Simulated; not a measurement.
# Be2Se at 4 levels of theory: results, times and hardware

Be2Se has 3 atoms, and is taken here with a charge of +1 and with spin multiplicity 2. A run at the CCSD(T)/def2-TZVPP level (86 basis functions) needed 2.5 s, on 4 threads of an Intel Xeon Platinum 8259CL (Cascade Lake), building on an earlier run. Every run below took under ten seconds.

Neighbour distances: Be–Se 2.06 Å, Be–Be 1.94 Å. Single points, run with an electronic-structure code. Settings: unrestricted. Each run used 4 threads of an Intel Xeon Platinum 8259CL (Cascade Lake).
- PBE-D4 (def2-TZVP, 86 functions; no search from other starts; started from an earlier run): 0.70 s; energy −2430.31472 hartree
- r²SCAN-D4 (def2-TZVP, 86 functions; no search from other starts; started from an earlier run): 1.4 s; energy −2430.70738 hartree
- PBE0-D4 (def2-TZVP, 86 functions): 0.95 s; energy −2430.39970 hartree
- CCSD(T) (def2-TZVPP, 86 functions; 9 frozen orbitals; no search from other starts; started from an earlier run): 2.5 s; energy −2429.23389 hartree, correlation energy −0.39413 hartree

No ratio to PBE-D4/def2-TZVP is drawn for r²SCAN-D4/def2-TZVP, PBE0-D4/def2-TZVP or CCSD(T)/def2-TZVPP, because of different settings or a start from an earlier run.

The CCSD(T)/def2-TZVPP run was launched with `dft run in.yaml --threads 4 --pin off --events-out ev --progress --plain --max-ram 3916MiB`.

Times are wall-clock times, each measured once on a host shared with other jobs, which makes it rough. The times of the program are those of a development build of December 2026. Unless noted, its times include a search for a lower state from other starts. The results hold for the settings shown, and need not be converged.
